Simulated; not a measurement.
C5H6BOP at 3 levels of theory: results, times and hardware

C5H6BOP (SMILES Bc1cccpc1O) has 14 atoms, and is taken here as neutral and with spin multiplicity 1. A run at the CCSD(T)/def2-SVP level (146 basis functions) took 2.6 min, on 2 threads of an AMD EPYC (Zen 3). Every run below took under five minutes.

Neighbour distances include: C–P 1.74 to 1.78 Å, C–O 1.34 Å, C–C 1.39 to 1.43 Å, B–C 1.53 Å. Single points, run with an electronic-structure code. Each one ran with 2 threads of an AMD EPYC (Zen 3).

Method   Basis                       Energy (hartree)  Correlation energy (hartree)  Wall time  Notes
MP2      def2-TZVPP (343 functions)  −634.46776        −1.26677                      70 s       12 frozen orbitals
CCSD(T)  def2-SVP (146 functions)    −633.88121        −1.12707                      2.6 min    12 frozen orbitals

No cost ratio is given, since the runs differ in settings.

Another geometry was used too. Neighbour distances include: C–P 1.73 to 1.76 Å, C–O 1.35 Å, C–C 1.38 to 1.41 Å, B–C 1.54 Å. Single point, run with an electronic-structure code. Settings: def2-SVP (146 functions); no search from other starts. r²SCAN-D4 took 12 s on 2 threads of an AMD EPYC (Zen 3). Result: energy −635.02112 hartree, HOMO–LUMO gap 2.86 eV.

The CCSD(T)/def2-SVP run was launched with:
    dft run input.yaml --threads 2 --pin off --max-ram 5220MiB --events-out events.jsonl --progress --plain --runs-dir runs

Each time is the wall time of a single run on a shared host, where other jobs can slow it. The program was a development build of December 2026, and later builds may differ in speed. Unless noted, its times include a search for a lower state from other starts. The results hold for the settings shown, and need not be converged.
